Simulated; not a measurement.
# The cost of calculations on C5H10FNO

C5H10FNO (SMILES CC(=O)NCC(C)F) has 18 atoms, and is taken here as neutral and with spin multiplicity 1. A run at the CCSD(T)/def2-SVP level (162 basis functions) needed 61 s, on 4 threads of an Arm Neoverse V2. Every run below took under five minutes.

Neighbour distances include: C–F 1.40 Å, C–O 1.22 Å, C–N 1.37 to 1.45 Å, C–C 1.51 to 1.52 Å. Single points, computed with an electronic-structure code. Hardware for each run: 4 threads of an Arm Neoverse V2.
- MP2 (def2-TZVPP, 388 functions; 8 frozen orbitals): 11 s; energy −425.64261 hartree, correlation energy −1.53340 hartree
- CCSD(T) (def2-SVP, 162 functions; 8 frozen orbitals): 61 s; energy −424.94814 hartree, correlation energy −1.33129 hartree

No ratio is drawn from the two times, since the runs differ in settings.

Another geometry was used too. Neighbour distances include: C–F 1.39 Å, C–O 1.21 Å, C–N 1.36 to 1.44 Å, C–C 1.51 to 1.53 Å. Single point, computed with an electronic-structure code. Settings: def2-SVP (162 functions); no search from other starts. r²SCAN-D4 took 1.8 s on 4 threads of an Arm Neoverse V2. Result: energy −425.84788 hartree.

The CCSD(T)/def2-SVP run was launched with `dft run input.yaml --threads 4 --pin off --max-ram 7830MiB --events-out events.jsonl --progress --plain --runs-dir runs`.

Each time is the wall time of a single run on a shared host, where other jobs can slow it. The times of the program are those of a development build of December 2026. Unless noted, its times include a search for a lower state from other starts. The results hold for the settings shown, and need not be converged.
